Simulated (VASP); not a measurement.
# How long does r²SCAN take for Cu2C3N3H5O5?

The system is a periodic cell of composition Cu2C3N3H5O5. A run at the r²SCAN level (36 atoms, 3×3×4 k mesh) finished in 6.2 min in VASP, on one NVIDIA H100 GPU and 4 MPI ranks on an AMD EPYC 7R13 (Zen 3).

Cell: 36 atoms, space group C2/c, edges of 8.222, 8.222 and 6.236 Å, angles of 98.7°, 98.7° and 103.8°, 11.02 Å³ per atom. Single points with forces, stress and field gradients, run with VASP 6.6.1. Settings: a 3×3×4 k mesh; no spin polarisation.

| Method | Basis | Gap (eV) | Pressure (GPa) | Largest force (eV/Å) | Wall time | Hardware |
| --- | --- | --- | --- | --- | --- | --- |
| PBEsol | PAW (C, Cu, H, N, O), 520 eV | 2.85 | −1.8 | 0.444 | 3.4 min | 1 × NVIDIA H100 + 1 MPI rank, AMD EPYC 7R13 (Zen 3) |
| r²SCAN | PAW (C, Cu, H, N, O), 580 eV | 3.12 | −2.8 | 0.421 | 6.2 min | 1 × NVIDIA H100 + 4 MPI ranks, AMD EPYC 7R13 (Zen 3) |

No cost ratio is given, since the runs differ in hardware and settings. The time of r²SCAN includes a first step with PBE, which took 3.2 min. A busy host probably lengthened the run of PBEsol.

Each step of the r²SCAN run was launched with `mpirun -np 4 vasp_std > vasp.out`.

Times are wall-clock times, each measured once on a shared host, where other jobs can slow it. Other jobs may have used the GPU too. Gaps are read on the k mesh, which can miss the band edges. The results hold for the settings shown, and need not be converged.
